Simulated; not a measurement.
# The cost of calculations on Ge3S3

Ge3S3 has 6 atoms, and is taken here as neutral and with spin multiplicity 1. A run at the CCSD(T)/def2-SVP level (150 basis functions) took 34 s, on 4 threads of an Arm Neoverse V1, building on an earlier run. Every run below took under a minute.

Neighbour distances: Ge–Ge 2.71 to 2.78 Å, Ge–S 2.12 to 2.62 Å. Single points, computed with an electronic-structure code. Settings: no search from other starts; started from an earlier run. Each one ran with 4 threads of an Arm Neoverse V1.

| Method | Basis | Energy (hartree) | Correlation energy (hartree) | HOMO–LUMO gap (eV) | Dipole (D) | Wall time | Notes |
| --- | --- | --- | --- | --- | --- | --- | --- |
| PBE-D4 | def2-TZVP (255 functions) | −7424.37947 | – | 1.79 | 1.88 | 5.5 s | also forces |
| r²SCAN-D4 | def2-TZVP (255 functions) | −7425.69072 | – | 2.00 | – | 12 s |  |
| HSE06-D4 | def2-TZVP (255 functions) | −7424.58948 | – | 2.73 | – | 11 s |  |
| PBE0-D4 | def2-TZVP (255 functions) | −7424.60785 | – | 3.47 | – | 11 s |  |
| B2PLYP | def2-TZVP (255 functions) | −7424.30924 | – | – | – | 16 s | 42 frozen orbitals |
| CCSD(T) | def2-SVP (150 functions) | −7418.72816 | −1.08604 | – | – | 34 s | 42 frozen orbitals |

No ratio to PBE-D4/def2-TZVP is drawn for the higher levels, since the runs differ in settings.

The CCSD(T)/def2-SVP run was launched with `dft run in.yaml --threads 4 --pin off --events-out ev --progress --plain --max-ram 4787MiB`.

Times are wall-clock times, each measured once on a shared host, where other jobs can slow it. The program was a development build of December 2026, and later builds may differ in speed. The results hold for the settings shown, and need not be converged.
